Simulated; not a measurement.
# C5H3BFN: results and run times by method

C5H3BFN (SMILES N#CC1=CB(F)C=C1) has 11 atoms, and is taken here as neutral and with spin multiplicity 1. A run at the CCSD(T)/def2-SVP level (127 basis functions) took 40 s, on 2 threads of an Arm Neoverse V2.

Neighbour distances include: B–F 1.32 Å, C–N 1.16 Å, C–C 1.34 to 1.52 Å, B–C 1.58 to 1.59 Å. Single points, computed with an electronic-structure code. Hardware for each run: 2 threads of an Arm Neoverse V2.

| Method | Basis | Energy (hartree) | Correlation energy (hartree) | Wall time | Notes |
| --- | --- | --- | --- | --- | --- |
| MP2 | def2-TZVPP (290 functions) | −371.09656 | −1.28203 | 15 s | 8 frozen orbitals |
| CCSD(T) | def2-SVP (127 functions) | −370.50941 | −1.12176 | 40 s | 8 frozen orbitals |

No cost ratio is given, since the runs differ in settings.

Another geometry was used too. Neighbour distances include: B–F 1.31 Å, C–N 1.15 Å, C–C 1.33 to 1.50 Å, B–C 1.58 Å. Single point, computed with an electronic-structure code. Settings: def2-SVP (127 functions); no search from other starts. r²SCAN-D4 took 3.3 s on 2 threads of an Arm Neoverse V2. Result: energy −371.29365 hartree, HOMO–LUMO gap 2.26 eV.

The CCSD(T)/def2-SVP run was launched with `dft run input.yaml --threads 2 --pin off --max-ram 5220MiB --events-out events.jsonl --progress --plain --runs-dir runs`.

Times are wall-clock times, each measured once on a host shared with other jobs, which makes it rough. The program was a development build of December 2026, and later builds may differ in speed. Unless noted, its times include a search for a lower state from other starts. The results hold for the settings shown, and need not be converged.
